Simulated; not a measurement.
# What r²SCAN and PBE0 cost for CH3NaSeSi

CH3NaSeSi (SMILES C[Si]1=[Se+][Na-]1) has 7 atoms, and is taken here as neutral and with spin multiplicity 3, which need not be its ground state. A run at the PBE0/def2-TZVPD level (199 basis functions) took 75 s, on 1 thread of an AMD EPYC (Zen 3). Every run below took under five minutes.

Neighbour distances include: Si–Se 2.21 Å, Na–Se 2.72 Å, Na–Si 2.78 Å, Si–C 1.90 Å. Single point, run with an electronic-structure code. Settings: def2-TZVPD (199 functions); unrestricted. PBE0 took 75 s on 1 thread of an AMD EPYC (Zen 3). Result: energy −2892.71421 hartree.

Another geometry was used too. Neighbour distances include: Si–Se 2.25 Å, Na–Se 2.62 Å, Na–Si 2.83 Å, Si–C 1.91 Å. Single point, computed with an electronic-structure code. Settings: def2-SVP (94 functions); unrestricted; no search from other starts. r²SCAN-D4 took 15 s on 1 thread of an AMD EPYC (Zen 3). Result: energy −2892.69077 hartree.

The PBE0/def2-TZVPD run was launched with `dft run input.yaml --threads 1 --pin off --max-ram 2610MiB --events-out events.jsonl --progress --plain --runs-dir runs`.

Each time is the wall time of a single run on a shared host, where other jobs can slow it. The program was a development build of December 2026, and later builds may differ in speed. Unless noted, its times include a search for a lower state from other starts. Results belong to these settings; their convergence is not shown here.
